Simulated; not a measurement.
Timings for CH7GaO4: r²SCAN, CCSD(T) and more

CH7GaO4 (SMILES C[O][Ga-]([OH])([OH])[OH2+]) has 13 atoms, and is taken here as neutral and with spin multiplicity 1. A run at the CCSD(T)/def2-SVP level (137 basis functions) finished in 60 s, on 2 threads of an Arm Neoverse V2.

Neighbour distances: Ga–O 1.78 to 2.09 Å, C–O 1.39 Å, O–H 0.96 to 0.98 Å, C–H 1.10 to 1.11 Å. Single points, run with an electronic-structure code. Each run used 2 threads of an Arm Neoverse V2.

Method   Basis                       Energy (hartree)  Correlation energy (hartree)  Wall time  Notes
MP2      def2-TZVPP (301 functions)  −2266.29142       −1.39150                      14 s       14 frozen orbitals
CCSD(T)  def2-SVP (137 functions)    −2265.40224       −1.17697                      60 s       14 frozen orbitals

No cost ratio is given, since the runs differ in settings.

Another geometry was used too. Neighbour distances: Ga–O 1.75 to 2.14 Å, C–O 1.41 Å, O–H 0.95 to 0.97 Å, C–H 1.09 Å. Single point, computed with an electronic-structure code. Settings: def2-SVP (137 functions); no search from other starts. r²SCAN-D4 took 3.6 s on 2 threads of an Arm Neoverse V2. Result: energy −2267.46930 hartree, HOMO–LUMO gap 5.80 eV.

The CCSD(T)/def2-SVP run was launched with:
    dft run input.yaml --threads 2 --pin off --max-ram 6090MiB --events-out events.jsonl --progress --plain --runs-dir runs

Times are wall-clock times, each measured once on a shared host, where other jobs can slow it. The program was a development build of December 2026, and later builds may differ in speed. Unless noted, its times include a search for a lower state from other starts. The results hold for the settings shown, and need not be converged.
